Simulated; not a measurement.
# What r²SCAN and CCSD(T) cost for C5H4F2O

C5H4F2O (SMILES FC1(F)C=COC=C1) has 12 atoms, and is taken here as neutral and with spin multiplicity 1. A run at the CCSD(T)/def2-SVP level (132 basis functions) finished in 23 s, on 4 threads of an Arm Neoverse V2. Every run below took under a minute.

Neighbour distances: C–F 1.37 Å, C–O 1.35 Å, C–C 1.34 to 1.48 Å, C–H 1.09 Å. Single points, run with an electronic-structure code. Each run used 4 threads of an Arm Neoverse V2.

| Method | Basis | Energy (hartree) | Correlation energy (hartree) | Wall time | Notes |
| --- | --- | --- | --- | --- | --- |
| MP2 | def2-TZVPP (304 functions) | −467.06814 | −1.50365 | 6.3 s | 8 frozen orbitals |
| CCSD(T) | def2-SVP (132 functions) | −466.27573 | −1.26663 | 23 s | 8 frozen orbitals |

No ratio is drawn from the two times, since the runs differ in settings.

Another geometry was used too. Neighbour distances: C–F 1.38 Å, C–O 1.35 Å, C–C 1.33 to 1.49 Å, C–H 1.08 Å. Single point, run with an electronic-structure code. Settings: def2-SVP (132 functions); no search from other starts. r²SCAN-D4 took 1.6 s on 4 threads of an Arm Neoverse V2. Result: energy −467.22764 hartree.

The CCSD(T)/def2-SVP run was launched with `dft run input.yaml --threads 4 --pin off --max-ram 7830MiB --events-out events.jsonl --progress --plain --runs-dir runs`.

Each time is the wall time of a single run on a host shared with other jobs, which makes it rough. The program was a development build of December 2026, and later builds may differ in speed. Unless noted, its times include a search for a lower state from other starts. The results hold for the settings shown, and need not be converged.
